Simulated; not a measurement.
# C4H7GeNO at 3 levels of theory: results, times and hardware

C4H7GeNO (SMILES Cc1n[c]([GeH3])co1) has 14 atoms, and is taken here as neutral and with spin multiplicity 1. A run at the CCSD(T)/def2-SVP level (151 basis functions) took 3.4 min, on 2 threads of an AMD EPYC (Zen 3).

Neighbour distances include: Ge–C 1.95 Å, C–O 1.37 Å, C–N 1.31 to 1.40 Å, C–C 1.37 to 1.49 Å. Single points, computed with an electronic-structure code. Each run used 2 threads of an AMD EPYC (Zen 3).
- MP2 (def2-TZVPP, 332 functions; 15 frozen orbitals): 57 s; energy −2361.64524 hartree, correlation energy −1.33577 hartree
- CCSD(T) (def2-SVP, 151 functions; 15 frozen orbitals): 3.4 min; energy −2360.91226 hartree, correlation energy −1.19091 hartree

No ratio is drawn from the two times, since the runs differ in settings.

Another geometry was used too. Neighbour distances include: Ge–C 1.92 Å, C–O 1.35 Å, C–N 1.29 to 1.37 Å, C–C 1.36 to 1.48 Å. Single point, computed with an electronic-structure code. Settings: def2-SVP (151 functions); no search from other starts. r²SCAN-D4 took 7.2 s on 2 threads of an AMD EPYC (Zen 3). Result: energy −2362.95943 hartree, HOMO–LUMO gap 5.31 eV.

The CCSD(T)/def2-SVP run was launched with `dft run input.yaml --threads 2 --pin off --max-ram 5220MiB --events-out events.jsonl --progress --plain --runs-dir runs`.

Each time is the wall time of a single run on a shared host, where other jobs can slow it. The times of the program are those of a development build of December 2026. Unless noted, its times include a search for a lower state from other starts. The results hold for the settings shown, and need not be converged.
